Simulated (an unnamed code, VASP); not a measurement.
# NaHf3 at 2 levels of theory: results, times and hardware

The system is a crystal of composition NaHf3. A relaxation of cell and atoms at the r²SCAN level (4 atoms, 10×10×10 k mesh) took 16 min in VASP, with 1 MPI rank on an AMD EPYC (Zen 5).

Starting cell: 4 atoms, space group Pm-3m, edges of 5.058 Å, angles of 90°, 32.35 Å³ per atom. Relaxation of cell and atoms, run with VASP 6.6.1. Settings: plane waves to 550 eV with PAW (Hf_pv, Na_pv); a 10×10×10 k mesh; no spin polarisation. r²SCAN took 16 min with 1 MPI rank on an AMD EPYC (Zen 5). Result: relaxed volume 31.57 Å³/atom, no gap.

The time of r²SCAN includes a first relaxation with PBE, which took 3.0 min.

The starting cell is the same as at the start above. Relaxation of cell and atoms, run with the unnamed code. Settings: plane waves to 420 eV with PAW; a 10×10×10 k mesh; no spin polarisation. PBE result: relaxed volume 32.72 Å³/atom, no gap.

Each step of the r²SCAN run was launched with `mpirun -np 1 vasp_std > vasp.out`.

Times are wall-clock times, each measured once on a host shared with other jobs, which makes it rough. The unnamed code was a development build of December 2026. The results hold for the settings shown, and need not be converged.
